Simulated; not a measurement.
# Si2NH5O at 2 levels of theory: results, times and hardware

Si2NH5O (SMILES O[SiH2]N=[SiH2]) has 9 atoms, and is taken here as neutral and with spin multiplicity 1. A run at the r²SCAN-D4/def2-SVP level (89 basis functions) needed 2.3 s, on 2 threads of an Arm Neoverse N1. Every run below took under ten seconds.

Neighbour distances: Si–O 1.63 Å, Si–N 1.61 to 1.72 Å, Si–H 1.46 to 1.47 Å, O–H 0.95 Å. Single points, computed with an electronic-structure code. Each one ran with 2 threads of an Arm Neoverse N1.
- r²SCAN-D4 (def2-SVP, 89 functions; no search from other starts): 2.3 s; energy −711.58631 hartree
- HF (STO-3G, 33 functions): 0.20 s; energy −701.63337 hartree

No cost ratio is given, since the runs differ in settings.

The r²SCAN-D4/def2-SVP run was launched with `dft run input.yaml --threads 2 --pin off --max-ram 4350MiB --events-out events.jsonl --progress --plain --runs-dir runs`.

Each time is the wall time of a single run on a host shared with other jobs, which makes it rough. The program was a development build of December 2026, and later builds may differ in speed. Unless noted, its times include a search for a lower state from other starts. Results belong to these settings; their convergence is not shown here.
